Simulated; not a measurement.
# The cost of calculations on AlSiH3OF

AlSiH3OF has 7 atoms, and is taken here with a charge of −1 and with spin multiplicity 1. A run at the CCSD(T)/def2-TZVPPD level (227 basis functions) finished in 1.8 min, on 2 threads of an Arm Neoverse V2. Every run below took under five minutes.

Neighbour distances include: Al–Si 2.35 Å, Si–O 1.69 Å, Al–F 1.69 Å, Al–O 1.77 Å. Single points, run with an electronic-structure code. Settings: def2-TZVPPD (227 functions). Each run used 2 threads of an Arm Neoverse V2.
- PBE-D4: 3.0 s; energy −708.62023 hartree
- r²SCAN-D4: 7.0 s; energy −708.95189 hartree
- B3LYP-D4: 4.4 s; energy −709.13704 hartree
- PBE0-D4: 4.2 s; energy −708.66680 hartree, HOMO–LUMO gap 4.77 eV
- ωB97M-V: 14 s; energy −708.99351 hartree
- CCSD(T) (12 frozen orbitals): 1.8 min; energy −707.92428 hartree, correlation energy −0.76407 hartree

On like hardware and at like settings, r²SCAN-D4 took about 2.3 times as long as PBE-D4, ωB97M-V about 4.5 times and CCSD(T) about 37 times.

The CCSD(T) run was launched with `dft run in.yaml --threads 2 --pin off --events-out ev --progress --plain --max-ram 4352MiB`.

Each time is the wall time of a single run on a shared host, where other jobs can slow it. The program was a development build of December 2026, and later builds may differ in speed. Unless noted, its times include a search for a lower state from other starts. Results belong to these settings; their convergence is not shown here.
